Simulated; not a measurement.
# Timings for YBr3: PBE, CCSD(T) and more

YBr3 has 4 atoms, and is taken here with a charge of +1 and with spin multiplicity 2. A run at the CCSD(T)/def2-SVP level (127 basis functions) finished in 88 s, on 4 threads of an Arm Neoverse V2, building on an earlier run. Every run below took under five minutes.

Neighbour distances: Y–Br 2.59 Å. Single points, run with an electronic-structure code. Settings: unrestricted; no search from other starts; core potential; started from an earlier run. Each one ran with 4 threads of an Arm Neoverse V2.

| Method | Basis | Energy (hartree) | Correlation energy (hartree) | Wall time | Notes |
| --- | --- | --- | --- | --- | --- |
| PBE-D4 | def2-TZVP (184 functions) | −7759.54559 | – | 4.9 s |  |
| r²SCAN-D4 | def2-TZVP (184 functions) | −7760.66796 | – | 11 s |  |
| PBE0-D4 | def2-TZVP (184 functions) | −7759.78380 | – | 8.5 s |  |
| CCSD(T) | def2-SVP (127 functions) | −7754.97188 | −0.86305 | 88 s | 27 frozen orbitals |

No ratio to PBE-D4/def2-TZVP is drawn for r²SCAN-D4/def2-TZVP, PBE0-D4/def2-TZVP or CCSD(T)/def2-SVP, because of different settings or a start from an earlier run.

The CCSD(T)/def2-SVP run was launched with `dft run in.yaml --threads 4 --pin off --events-out ev --progress --plain --max-ram 3916MiB`.

Times are wall-clock times, each measured once on a shared host, where other jobs can slow it. The program was a development build of December 2026, and later builds may differ in speed. Results belong to these settings; their convergence is not shown here.
